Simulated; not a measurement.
# What PBE and CCSD(T) cost for Li2Al2

Li2Al2 has 4 atoms, and is taken here with a charge of +1 and with spin multiplicity 4, which need not be its ground state. A run at the CCSD(T)/def2-TZVPP level (122 basis functions) finished in 6.5 s, on 4 threads of an Arm Neoverse V1, building on an earlier run. Every run below took under ten seconds.

Neighbour distances: Al–Al 2.72 Å, Li–Al 2.92 Å. Single points, computed with an electronic-structure code. Settings: unrestricted; no search from other starts. Hardware for each run: 4 threads of an Arm Neoverse V1.

| Method | Basis | Energy (hartree) | Correlation energy (hartree) | Wall time | Notes |
| --- | --- | --- | --- | --- | --- |
| PBE-D4 | def2-TZVP (102 functions) | −499.34713 | – | 1.2 s | started from an earlier run |
| r²SCAN-D4 | def2-TZVP (102 functions) | −499.59273 | – | 3.2 s | started from an earlier run |
| HF | 6-31G (44 functions) | −498.47178 | – | 0.20 s |  |
| B3LYP-D4 | def2-TZVP (102 functions) | −499.70782 | – | 1.5 s | started from an earlier run |
| HSE06-D4 | def2-TZVP (102 functions) | −499.38180 | – | 1.5 s | started from an earlier run |
| r²SCAN0-D4 | def2-TZVP (102 functions) | −499.58176 | – | 3.3 s | started from an earlier run |
| B2PLYP | def2-TZVP (102 functions) | −499.40141 | – | 2.2 s | 10 frozen orbitals; started from an earlier run |
| MP2 | def2-TZVP (102 functions) | −498.69975 | −0.17342 | 0.61 s | 10 frozen orbitals; started from an earlier run |
| RPA@PBE | def2-TZVP (102 functions) | −498.88522 | −0.38378 | 1.7 s | 10 frozen orbitals; started from an earlier run |
| CCSD(T) | def2-TZVPP (122 functions) | −498.74752 | −0.22005 | 6.5 s | 10 frozen orbitals; started from an earlier run |

No ratio to PBE-D4/def2-TZVP is drawn for the higher levels, because of different settings or a start from an earlier run.

The CCSD(T)/def2-TZVPP run was launched with `dft run in.yaml --threads 4 --pin off --events-out ev --progress --plain --max-ram 3916MiB`.

Each time is the wall time of a single run on a host shared with other jobs, which makes it rough. The program was a development build of December 2026, and later builds may differ in speed. Results belong to these settings; their convergence is not shown here.
